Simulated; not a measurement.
# What HF and r²SCAN cost for CH9B3N4

CH9B3N4 (SMILES CN1BNBN(N)B1) has 17 atoms, and is taken here as neutral and with spin multiplicity 1. A run at the r²SCAN-D4/def2-SVP level (157 basis functions) needed 6.9 s, on 2 threads of an Arm Neoverse N1. Every run below took under ten seconds.

Neighbour distances include: N–N 1.43 Å, C–N 1.45 Å, B–N 1.41 to 1.42 Å, N–H 1.01 to 1.02 Å. Single points, run with an electronic-structure code. Each one ran with 2 threads of an Arm Neoverse N1.

| Method | Basis | Energy (hartree) | HOMO–LUMO gap (eV) | Wall time | Notes |
| --- | --- | --- | --- | --- | --- |
| r²SCAN-D4 | def2-SVP (157 functions) | −336.82445 | 4.66 | 6.9 s | no search from other starts |
| HF | STO-3G (49 functions) | −331.00262 | – | 0.60 s |  |

No ratio is drawn from the two times, since the runs differ in settings.

The r²SCAN-D4/def2-SVP run was launched with `dft run input.yaml --threads 2 --pin off --max-ram 5220MiB --events-out events.jsonl --progress --plain --runs-dir runs`.

Each time is the wall time of a single run on a shared host, where other jobs can slow it. The program was a development build of December 2026, and later builds may differ in speed. Unless noted, its times include a search for a lower state from other starts. The results hold for the settings shown, and need not be converged.
